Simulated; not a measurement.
# Timings for C3H7GeN3: r²SCAN, CCSD(T) and more

C3H7GeN3 (SMILES Nc1c[nH]n[c]1[GeH3]) has 14 atoms, and is taken here as neutral and with spin multiplicity 1. A run at the CCSD(T)/def2-SVP level (151 basis functions) needed 2.2 min, on 2 threads of an Intel Xeon at 2.5 GHz (Skylake/Cascade Lake).

Neighbour distances include: Ge–C 1.94 Å, N–N 1.33 Å, C–N 1.34 to 1.40 Å, C–C 1.39 to 1.43 Å. Single points, computed with an electronic-structure code. Each one ran with 2 threads of an Intel Xeon at 2.5 GHz (Skylake/Cascade Lake).

| Method | Basis | Energy (hartree) | Correlation energy (hartree) | Wall time | Notes |
| --- | --- | --- | --- | --- | --- |
| MP2 | def2-TZVPP (332 functions) | −2357.81053 | −1.36037 | 53 s | 15 frozen orbitals |
| CCSD(T) | def2-SVP (151 functions) | −2357.07563 | −1.20708 | 2.2 min | 15 frozen orbitals |

No ratio is drawn from the two times, since the runs differ in settings.

Another geometry was used too. Neighbour distances include: Ge–C 1.92 Å, N–N 1.32 Å, C–N 1.33 to 1.39 Å, C–C 1.38 to 1.42 Å. Single point, run with an electronic-structure code. Settings: def2-SVP (151 functions); no search from other starts. r²SCAN-D4 took 5.7 s on 2 threads of an Intel Xeon at 2.5 GHz (Skylake/Cascade Lake). Result: energy −2359.12426 hartree, HOMO–LUMO gap 4.62 eV.

The CCSD(T)/def2-SVP run was launched with `dft run input.yaml --threads 2 --pin off --max-ram 5220MiB --events-out events.jsonl --progress --plain --runs-dir runs`.

Times are wall-clock times, each measured once on a host shared with other jobs, which makes it rough. The times of the program are those of a development build of December 2026. Unless noted, its times include a search for a lower state from other starts. The results hold for the settings shown, and need not be converged.
